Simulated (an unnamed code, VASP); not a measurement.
# How long does r²SCAN take for Bi2Se5?

The system is a crystal of composition Bi2Se5. A run at the r²SCAN level (7 atoms, 6×6×6 k mesh) finished in 86 s in the unnamed code, on 1 thread of an Intel Xeon at 2.5 GHz (Skylake/Cascade Lake).

Starting cell: 7 atoms, space group I4/m, edges of 6.517 Å, angles of 110.9°, 110.9° and 106.7°, 30.38 Å³ per atom. Relaxation of cell and atoms, computed with VASP 6.6.1. Settings: plane waves to 500 eV with PAW (Bi_d, Se); a 6×6×6 k mesh; no spin polarisation; PBE. Result: relaxed volume 30.05 Å³/atom, no gap.

Another cell: 7 atoms, space group I4/m, edges of 6.496 Å, angles of 110.9°, 110.9° and 106.6°, 30.08 Å³ per atom. Single point with forces and stress, run with the unnamed code. Settings: plane waves to 500 eV with PAW; a 6×6×6 k mesh; no spin polarisation. r²SCAN took 86 s on 1 thread of an Intel Xeon at 2.5 GHz (Skylake/Cascade Lake). Result: gap 0.16 eV, pressure −1.1 GPa, largest force 0.135 eV/Å.

The r²SCAN run was launched with `dft run input.yaml --threads 1 --pin off --max-ram 2560MiB --backend cpu --events-out ev --progress --plain --runs-dir out`.

Times are wall-clock times, each measured once on a host shared with other jobs, which makes it rough. The unnamed code was a development build of December 2026, and later builds may differ in speed. Gaps are read on the k mesh, which can miss the band edges. Results belong to these settings; their convergence is not shown here.
